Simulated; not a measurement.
# How long does RPA@PBE take for Pd2S3?

Pd2S3 has 5 atoms, and is taken here as neutral and with spin multiplicity 1. A run at the RPA@PBE/def2-TZVP level (191 basis functions) needed 9.0 s, on 4 threads of an AMD EPYC 9B14, building on an earlier run. Every run below took under a minute.

Neighbour distances: Pd–Pd 2.62 Å, Pd–S 2.20 to 2.41 Å, S–S 2.00 Å. Single points, computed with an electronic-structure code. Settings: no search from other starts. Each run used 4 threads of an AMD EPYC 9B14.

| Method | Basis | Energy (hartree) | Correlation energy (hartree) | HOMO–LUMO gap (eV) | Dipole (D) | Wall time | Notes |
| --- | --- | --- | --- | --- | --- | --- | --- |
| BLYP-D4 | def2-TZVP (191 functions) | −1450.50378 | – | 0.26 | – | 1.9 s | core potential; started from an earlier run |
| PBE-D4 | def2-TZVP (191 functions) | −1450.08808 | – | 0.26 | 2.43 | 2.1 s | core potential; started from an earlier run; also forces |
| r²SCAN-D4 | def2-TZVP (191 functions) | −1450.53830 | – | 0.30 | – | 4.5 s | core potential; started from an earlier run |
| HF | STO-3G (81 functions) | −10958.13082 | – | 6.22 | – | 2.9 s |  |
| PBE0-D4 | def2-TZVP (191 functions) | −1450.05747 | – | 1.27 | – | 3.2 s | core potential; started from an earlier run |
| r²SCANh-D4 | def2-TZVP (191 functions) | −1450.47188 | – | 0.70 | – | 5.5 s | core potential; started from an earlier run |
| ωB97M-V | def2-TZVP (191 functions) | −1450.23252 | – | 4.34 | – | 38 s | core potential; started from an earlier run |
| RPA@PBE | def2-TZVP (191 functions) | −1448.79707 | −2.29873 | – | – | 9.0 s | 15 frozen orbitals; core potential; started from an earlier run |

No ratio to PBE-D4/def2-TZVP is drawn for the higher levels, since the runs differ in settings.

The RPA@PBE/def2-TZVP run was launched with `dft run in.yaml --threads 4 --pin off --events-out ev --progress --plain --max-ram 4787MiB`.

Times are wall-clock times, each measured once on a host shared with other jobs, which makes it rough. The program was a development build of December 2026, and later builds may differ in speed. The results hold for the settings shown, and need not be converged.
